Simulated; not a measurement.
# The cost of calculations on CH7AlSn

CH7AlSn (SMILES [CH3][SnH+][AlH3-]) has 10 atoms, and is taken here as neutral and with spin multiplicity 1. A run at the r²SCAN-D4/def2-SVP level (93 basis functions) needed 1.3 s, on 2 threads of an Intel Xeon at 2.7 GHz. Every run below took under ten seconds.

Neighbour distances include: Al–Sn 2.85 Å, Sn–C 2.23 Å, Sn–H 1.83 Å, Al–H 1.57 to 1.58 Å. Single points, computed with an electronic-structure code. Each run used 2 threads of an Intel Xeon at 2.7 GHz.

| Method | Basis | Energy (hartree) | Wall time | Notes |
| --- | --- | --- | --- | --- |
| r²SCAN-D4 | def2-SVP (93 functions) | −498.89708 | 1.3 s | no search from other starts; core potential |
| HF | STO-3G (48 functions) | −6243.72219 | 0.61 s |  |

No ratio is drawn from the two times, since the runs differ in settings.

The r²SCAN-D4/def2-SVP run was launched with `dft run input.yaml --threads 2 --pin off --max-ram 4350MiB --events-out events.jsonl --progress --plain --runs-dir runs`.

Times are wall-clock times, each measured once on a host shared with other jobs, which makes it rough. The program was a development build of December 2026, and later builds may differ in speed. Unless noted, its times include a search for a lower state from other starts. The results hold for the settings shown, and need not be converged.
